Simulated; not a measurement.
# TaP3 at 2 levels of theory: results, times and hardware

The system is a crystal of composition TaP3. A run at the r²SCAN level (8 atoms, 6×6×6 k mesh) needed 17 s, on 1 thread of an Intel Xeon Platinum 8375C (Ice Lake). Every run below took under a minute.

Starting cell: 4 atoms, space group R-3m, edges of 4.475 Å, angles of 84.7°, 22.13 Å³ per atom. Relaxation of cell and atoms, computed with an electronic-structure code. Settings: plane waves to 420 eV with PAW; a 5×5×5 k mesh; no spin polarisation. PBE took 12 s on 1 thread of an Intel Xeon Platinum 8375C (Ice Lake). Result: relaxed volume 15.24 Å³/atom, no gap.

Another cell: 8 atoms, space group R-3m, edges of 5.131 Å, angles of 91.2°, 16.87 Å³ per atom. Single point with forces and stress, computed with an electronic-structure code. Settings: plane waves to 500 eV with PAW; a 6×6×6 k mesh; no spin polarisation. r²SCAN took 17 s on 1 thread of an Intel Xeon Platinum 8375C (Ice Lake). Result: no gap, pressure −1.5 GPa, largest force 0.312 eV/Å.

The r²SCAN run was launched with `dft run input.yaml --threads 1 --pin off --max-ram 2560MiB --backend cpu --events-out ev --progress --plain --runs-dir out`.

Each time is the wall time of a single run on a host shared with other jobs, which makes it rough. The times of the program are those of a development build of December 2026. The results hold for the settings shown, and need not be converged.
